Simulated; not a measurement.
The cost of calculations on Mg3H4

Mg3H4 has 7 atoms, and is taken here as neutral and with spin multiplicity 5, which need not be its ground state. A run at the CCSD(T)/def2-TZVPP level (152 basis functions) took 2.3 min, on 4 threads of an Arm Neoverse V2, building on an earlier run. Every run below took under five minutes.

Neighbour distances: Mg–Mg 2.91 to 3.37 Å, Mg–H 1.72 to 2.03 Å, H–H 0.77 Å. No bond of normal length joins Mg3H2 and H2, which come within 2.22 Å. Single points, run with an electronic-structure code. Settings: unrestricted; no search from other starts. Each run used 4 threads of an Arm Neoverse V2.

Method     Basis                       Energy (hartree)  Correlation energy (hartree)  Wall time  Notes
LDA        def2-TZVP (120 functions)   −599.57582        –                             0.75 s     started from an earlier run
PBE-D4     def2-TZVP (120 functions)   −602.09436        –                             1.4 s      started from an earlier run
B97M-V     def2-TZVP (120 functions)   −602.33776        –                             8.0 s      started from an earlier run
r²SCAN-D4  def2-TZVP (120 functions)   −602.39746        –                             3.6 s      started from an earlier run
HF         6-31G (47 functions)        −600.94937        –                             0.20 s
B3LYP-D4   6-31G (47 functions)        −602.47584        –                             1.2 s
HSE06-D4   def2-TZVP (120 functions)   −602.13633        –                             1.9 s      started from an earlier run
ωB97M-V    def2-TZVP (120 functions)   −602.38426        –                             7.0 s      started from an earlier run
PBE-QIDH   def2-TZVP (120 functions)   −602.03396        –                             2.5 s      3 frozen orbitals; started from an earlier run
MP2        def2-TZVP (120 functions)   −601.60822        −0.59165                      1.0 s      3 frozen orbitals; started from an earlier run
RPA@PBE    def2-TZVP (120 functions)   −601.98807        −1.00576                      2.2 s      3 frozen orbitals; started from an earlier run
CCSD(T)    def2-TZVPP (152 functions)  −601.67837        −0.66020                      2.3 min    3 frozen orbitals; started from an earlier run

No ratio to PBE-D4/def2-TZVP is drawn for the higher levels, because of different settings or a start from an earlier run.

The CCSD(T)/def2-TZVPP run was launched with:
    dft run in.yaml --threads 4 --pin off --events-out ev --progress --plain --max-ram 3916MiB

Each time is the wall time of a single run on a host shared with other jobs, which makes it rough. The times of the program are those of a development build of December 2026. Results belong to these settings; their convergence is not shown here.
